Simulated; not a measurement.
# Timings for C2H4FLi: r²SCAN, CCSD(T) and more

C2H4FLi has 8 atoms, and is taken here as neutral and with spin multiplicity 1. A run at the CCSD(T)/def2-TZVP level (131 basis functions) finished in 45 s, on 1 thread of an Arm Neoverse N1. Every run below took under a minute.

Neighbour distances: C–C 1.34 Å, Li–F 1.55 Å, Li–C 2.40 Å, C–H 1.09 to 1.10 Å. Single points, run with an electronic-structure code. Each one ran with 1 thread of an Arm Neoverse N1.

| Method | Basis | Energy (hartree) | Correlation energy (hartree) | HOMO–LUMO gap (eV) | Dipole (D) | Wall time | Notes |
| --- | --- | --- | --- | --- | --- | --- | --- |
| PBE0 | def2-TZVPD (167 functions) | −185.87835 | – | 5.93 | 6.87 | 8.7 s | also forces |
| CCSD(T) | def2-TZVP (131 functions) | −185.74128 | −0.68008 | – | – | 45 s | 3 frozen orbitals |

No cost ratio is given, since the runs differ in settings.

Another geometry was used too. Neighbour distances: C–C 1.32 Å, Li–F 1.53 Å, Li–C 2.33 Å, C–H 1.08 Å. Single point, run with an electronic-structure code. Settings: def2-SVP (71 functions); no search from other starts. r²SCAN-D4 took 3.3 s on 1 thread of an Arm Neoverse N1. Result: energy −185.76524 hartree.

The CCSD(T)/def2-TZVP run was launched with `dft run input.yaml --threads 1 --pin off --max-ram 2610MiB --events-out events.jsonl --progress --plain --runs-dir runs`.

Each time is the wall time of a single run on a shared host, where other jobs can slow it. The times of the program are those of a development build of December 2026. Unless noted, its times include a search for a lower state from other starts. Results belong to these settings; their convergence is not shown here.
